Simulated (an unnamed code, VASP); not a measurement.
# Timings for Pd11: r²SCAN

The system is a slab of composition Pd11. A run at the r²SCAN level (11 atoms, 9×12×1 k mesh) took 67 min in VASP, with 1 MPI rank on an AMD EPYC (Zen 5).

Starting cell: 11 atoms, edges of 3.839, 2.715 and 29.573 Å, angles of 90°. Relaxation of the atoms, run with the unnamed code. Settings: plane waves to 420 eV with PAW; a 9×12×1 k mesh; no spin polarisation; LDA. Result: no gap.

Another structure of this composition: 11 atoms, edges of 3.907, 2.763 and 29.814 Å, angles of 90°. Single point with forces and stress, computed with VASP 6.6.1. Settings: plane waves to 440 eV with PAW (Pd); a 9×12×1 k mesh; no spin polarisation. r²SCAN took 67 min with 1 MPI rank on an AMD EPYC (Zen 5). Result: no gap, largest force 0.507 eV/Å.

The forces show that the atoms are well away from equilibrium. The time of r²SCAN includes a first step with PBE, which took 17 min.

Each step of the r²SCAN run was launched with `mpirun -np 1 vasp_std > vasp.out`.

Times are wall-clock times, each measured once on a shared host, where other jobs can slow it. Results belong to these settings; their convergence is not shown here.
